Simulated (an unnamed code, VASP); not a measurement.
PbAsI5: PBEsol and r²SCAN

The system is a crystal of composition PbAsI5. A relaxation of cell and atoms at the r²SCAN+rVV10 level (7 atoms, 6×6×6 k mesh) needed 4.4 min in the unnamed code, on 4 threads of an Arm Neoverse N1.

Starting cell: 7 atoms, space group Immm, edges of 7.980 Å, angles of 138.8°, 109.5° and 85.1°, 43.47 Å³ per atom. Relaxation of cell and atoms, run with the unnamed code. Settings: plane waves to 500 eV with PAW; a 6×6×6 k mesh; no spin polarisation. r²SCAN+rVV10 took 4.4 min on 4 threads of an Arm Neoverse N1. Result: relaxed volume 44.08 Å³/atom, no gap.

The cell is the same as at the start above. Single point with forces and stress, computed with VASP 6.6.1. Settings: plane waves to 500 eV with PAW (As, I, Pb_d); a 4×4×4 k mesh; no spin polarisation. PBEsol result: no gap, pressure 0.0 GPa, largest force 0.011 eV/Å.

The r²SCAN+rVV10 run was launched with:
    dft run input.yaml --threads 4 --pin off --max-ram 4608MiB --backend cpu --events-out ev --progress --plain --runs-dir out

Each time is the wall time of a single run on a shared host, where other jobs can slow it. The unnamed code was a development build of December 2026, and later builds may differ in speed. Results belong to these settings; their convergence is not shown here.
